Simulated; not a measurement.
# C8H7N at 2 levels of theory: results, times and hardware

C8H7N (SMILES c1ccc2[nH]ccc2c1) has 16 atoms, and is taken here as neutral and with spin multiplicity 3, which need not be its ground state. A run at the B3LYP-D4/def2-TZVP level (321 basis functions) took 55 s, on 4 threads of an AMD EPYC (Zen 3). Every run below took under a minute.

Neighbour distances: C–N 1.38 Å, C–C 1.36 to 1.43 Å, N–H 1.00 Å, C–H 1.08 Å. Single point with forces, computed with an electronic-structure code. Settings: def2-TZVP (321 functions); unrestricted. B3LYP-D4 took 55 s on 4 threads of an AMD EPYC (Zen 3). Result: energy −363.85332 hartree, dipole 2.46 D.

Another geometry was used too. Neighbour distances: C–N 1.37 Å, C–C 1.36 to 1.42 Å, N–H 1.01 Å, C–H 1.07 to 1.08 Å. Single point, computed with an electronic-structure code. Settings: def2-SVP (161 functions); unrestricted; no search from other starts. r²SCAN-D4 took 5.7 s on 4 threads of an Arm Neoverse V1. Result: energy −363.22544 hartree.

The B3LYP-D4/def2-TZVP run was launched with `dft run input.yaml --threads 4 --pin off --max-ram 11264MiB --backend cpu --events-out ev --progress --plain --runs-dir out`.

Times are wall-clock times, each measured once on a host shared with other jobs, which makes it rough. The program was a development build of December 2026, and later builds may differ in speed. Unless noted, its times include a search for a lower state from other starts. The results hold for the settings shown, and need not be converged.
